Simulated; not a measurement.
# What LDA and CCSD(T) cost for CH2OSSe

CH2OSSe (SMILES OC(=S)[SeH]) has 6 atoms, and is taken here as neutral and with spin multiplicity 1. A run at the CCSD(T)/def2-TZVPP level (180 basis functions) finished in 84 s, on 2 threads of an Arm Neoverse V1. Every run below took under five minutes.

Neighbour distances include: C–Se 1.89 Å, C–S 1.62 Å, C–O 1.33 Å, Se–H 1.47 Å. Single points, run with an electronic-structure code. Hardware for each run: 2 threads of an Arm Neoverse V1.

| Method | Basis | Energy (hartree) | Correlation energy (hartree) | HOMO–LUMO gap (eV) | Dipole (D) | Wall time | Notes |
| --- | --- | --- | --- | --- | --- | --- | --- |
| LDA | def2-TZVPP (180 functions) | −2908.66334 | – | 3.32 | – | 1.4 s |  |
| BLYP-D4 | def2-TZVPP (180 functions) | −2914.35992 | – | 3.34 | – | 2.2 s |  |
| B97M-V | def2-TZVPP (180 functions) | −2913.77029 | – | 3.84 | – | 10 s |  |
| r²SCAN-D4 | def2-TZVPP (180 functions) | −2914.23876 | – | 3.72 | 2.26 | 7.0 s | also forces |
| HSE06-D4 | def2-TZVPP (180 functions) | −2913.77862 | – | 4.63 | – | 4.0 s |  |
| PBE0-D4 | def2-TZVPP (180 functions) | −2913.78811 | – | 5.41 | – | 3.6 s |  |
| ωB97X-V | def2-TZVPP (180 functions) | −2914.00681 | – | 9.88 | – | 9.5 s |  |
| PBE-QIDH | def2-TZVPP (180 functions) | −2913.35980 | – | – | – | 7.0 s | 16 frozen orbitals |
| MP2 | def2-QZVPP (333 functions) | −2912.56427 | −1.18974 | – | – | 21 s | 16 frozen orbitals |
| RPA@PBE | def2-TZVPP (180 functions) | −2912.55466 | −1.30390 | – | – | 5.5 s | 16 frozen orbitals |
| CCSD(T) | def2-TZVPP (180 functions) | −2912.21073 | −0.89989 | – | – | 84 s | 16 frozen orbitals |

At the same numerical settings on the same kind of machine, PBE-QIDH/def2-TZVPP took about 5.2 times as long as LDA/def2-TZVPP, RPA@PBE/def2-TZVPP about 4.1 times and CCSD(T)/def2-TZVPP about 62 times. No ratio to LDA/def2-TZVPP is drawn for r²SCAN-D4/def2-TZVPP or MP2/def2-QZVPP, since the runs differ in settings.

The CCSD(T)/def2-TZVPP run was launched with `dft run in.yaml --threads 2 --pin off --events-out ev --progress --plain --max-ram 4352MiB`.

Each time is the wall time of a single run on a shared host, where other jobs can slow it. The program was a development build of December 2026, and later builds may differ in speed. Unless noted, its times include a search for a lower state from other starts. The results hold for the settings shown, and need not be converged.
